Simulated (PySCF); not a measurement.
# The cost of calculations on CeOF

CeOF has 3 atoms, and is taken here with a charge of −1 and with spin multiplicity 1. A run at the M06-L level (59 basis functions) finished in 2.5 s in PySCF, on 2 threads of an Arm Neoverse V1, building on an earlier run. Every run below took under ten seconds.

Neighbour distances: Ce–F 2.30 Å, Ce–O 2.06 Å. Single points with forces, computed with PySCF 2.14.0. Settings: Ce lcecp-0-SVP with ECP48, O def2-SVP, F def2-SVP (59 functions); density fitting; 2 f electrons in the core, outside the multiplicity; started from an earlier run. Hardware for each run: 2 threads of an Arm Neoverse V1.

| Method | Energy (hartree) | HOMO–LUMO gap (eV) | Wall time |
| --- | --- | --- | --- |
| M06-L | −201.62040 | 0.97 | 2.5 s |
| TPSS | −201.67944 | 0.65 | 2.3 s |

No cost ratio is given, because of a start from an earlier run. The highest filled level lies above zero in at least one run, where the extra charge is then held only by the finite basis.

The M06-L run was launched with `OMP_NUM_THREADS=2 python run.py`.

Times are wall-clock times, each measured once on a shared host, where other jobs can slow it. Results belong to these settings; their convergence is not shown here.
